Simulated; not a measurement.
# C4H12Li4 at 9 levels of theory: results, times and hardware

C4H12Li4 has 20 atoms, and is taken here as neutral and with spin multiplicity 1. A run at the CCSD(T)/def2-SVP level (152 basis functions) finished in 46 s, on 4 threads of an Arm Neoverse V1, building on an earlier run.

Neighbour distances: Li–C 2.18 Å, Li–Li 2.42 to 2.43 Å, C–H 1.12 Å. Single points, run with an electronic-structure code. Settings: no search from other starts. Each run used 4 threads of an Arm Neoverse V1.

| Method | Basis | Energy (hartree) | Correlation energy (hartree) | HOMO–LUMO gap (eV) | Wall time | Notes |
| --- | --- | --- | --- | --- | --- | --- |
| PBE-D4 | def2-TZVP (252 functions) | −189.51984 | – | 3.85 | 4.2 s | started from an earlier run; also forces |
| revPBE-D4 | def2-TZVP (252 functions) | −189.81691 | – | 3.84 | 3.1 s | started from an earlier run |
| B97M-V | def2-TZVP (252 functions) | −189.95312 | – | 4.29 | 15 s | started from an earlier run |
| r²SCAN-D4 | def2-TZVP (252 functions) | −189.72397 | – | 4.69 | 6.5 s | started from an earlier run |
| HF | STO-3G (52 functions) | −185.88147 | – | 11.44 | 0.25 s |  |
| PBE0-D4 | def2-TZVP (252 functions) | −189.56960 | – | 5.70 | 4.4 s | started from an earlier run |
| ωB97M-V | def2-TZVP (252 functions) | −189.70074 | – | 8.81 | 17 s | started from an earlier run |
| MP2 | def2-TZVP (252 functions) | −189.26392 | −0.92895 | – | 3.9 s | 4 frozen orbitals; started from an earlier run |
| CCSD(T) | def2-SVP (152 functions) | −188.93238 | −0.78819 | – | 46 s | 4 frozen orbitals; started from an earlier run |

No ratio to PBE-D4/def2-TZVP is drawn for the higher levels, since the runs differ in settings.

The CCSD(T)/def2-SVP run was launched with `dft run in.yaml --threads 4 --pin off --events-out ev --progress --plain --max-ram 4787MiB`.

Each time is the wall time of a single run on a shared host, where other jobs can slow it. The program was a development build of December 2026, and later builds may differ in speed. Results belong to these settings; their convergence is not shown here.
